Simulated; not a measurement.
# GaAl6 at 3 levels of theory: results, times and hardware

GaAl6 has 7 atoms, and is taken here with a charge of +1 and with spin multiplicity 3, which need not be its ground state. A run at the PBE0-D4/def2-TZVP level (270 basis functions) needed 3.0 min, on 4 threads of an Arm Neoverse V1.

Neighbour distances: Ga–Al 2.53 to 2.86 Å, Al–Al 2.58 to 2.92 Å. Single points, computed with an electronic-structure code. Settings: def2-TZVP (270 functions); unrestricted; no search from other starts. Hardware for each run: 4 threads of an Arm Neoverse V1.

| Method | Energy (hartree) | Wall time | Notes |
| --- | --- | --- | --- |
| PBE-D4 | −3378.20927 | 37 s | started from an earlier run |
| HF | −3374.49817 | 2.8 min | started from an earlier run |
| PBE0-D4 | −3378.35099 | 3.0 min |  |

No ratio to PBE-D4 is drawn for PBE0-D4, since the runs differ in settings. ⟨S²⟩ of the unrestricted determinant reaches 2.73, against 2.00 for a pure spin state.

The PBE0-D4 run was launched with `dft run in.yaml --threads 4 --pin off --events-out ev --progress --plain --max-ram 4787MiB`.

Times are wall-clock times, each measured once on a host shared with other jobs, which makes it rough. The times of the program are those of a development build of December 2026. Results belong to these settings; their convergence is not shown here.
